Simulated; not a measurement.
# What HF and r²SCAN cost for CH2GaMgN

CH2GaMgN (SMILES [MgH2-][N+]#[C][Ga]) has 6 atoms, and is taken here as neutral and with spin multiplicity 1. A run at the r²SCAN-D4/def2-SVP level (88 basis functions) needed 3.3 s, on 2 threads of an Intel Xeon at 2.5 GHz (Skylake/Cascade Lake).

Neighbour distances: Ga–C 2.20 Å, Mg–N 2.24 Å, C–N 1.16 Å, Mg–H 1.64 to 1.65 Å. Single points, run with an electronic-structure code. Each run used 2 threads of an Intel Xeon at 2.5 GHz (Skylake/Cascade Lake).
- r²SCAN-D4 (def2-SVP, 88 functions; no search from other starts): 3.3 s; energy −2218.46159 hartree, HOMO–LUMO gap 1.06 eV
- HF (STO-3G, 39 functions): 6.9 s; energy −2190.18006 hartree

No cost ratio is given, since the runs differ in settings.

The r²SCAN-D4/def2-SVP run was launched with `dft run input.yaml --threads 2 --pin off --max-ram 4350MiB --events-out events.jsonl --progress --plain --runs-dir runs`.

Each time is the wall time of a single run on a shared host, where other jobs can slow it. The times of the program are those of a development build of December 2026. Unless noted, its times include a search for a lower state from other starts. The results hold for the settings shown, and need not be converged.
